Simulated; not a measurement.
# The cost of calculations on CaEuIn2

The system is a crystal of composition CaEuIn2. A relaxation of cell and atoms at the r²SCAN level (4 atoms, 10×10×10 k mesh) needed 3.7 min, on 1 thread of an Arm Neoverse V2. Every run below took under five minutes.

Starting cell: 4 atoms, space group Fm-3m, edges of 5.513 Å, angles of 60°, 29.62 Å³ per atom. Relaxations of cell and atoms, computed with an electronic-structure code. Further output: populations. Settings: a 10×10×10 k mesh; spin-polarised. Each one ran with 1 thread of an Arm Neoverse V2.
- PBE (plane waves to 420 eV with PAW): 82 s; relaxed volume 29.77 Å³/atom, no gap, net moment 6.96 μB
- r²SCAN (plane waves to 500 eV with PAW): 3.7 min; relaxed volume 29.39 Å³/atom, no gap, net moment 6.98 μB

No ratio is drawn from the two times, since the runs differ in settings.

The r²SCAN run was launched with `dft run input.yaml --threads 1 --pin off --max-ram 2560MiB --backend cpu --events-out ev --progress --plain --runs-dir out`.

Each time is the wall time of a single run on a host shared with other jobs, which makes it rough. The times of the program are those of a development build of December 2026. With spin, its times can include a search for a lower state. Some runs may not have reached the lowest state. Results belong to these settings; their convergence is not shown here.
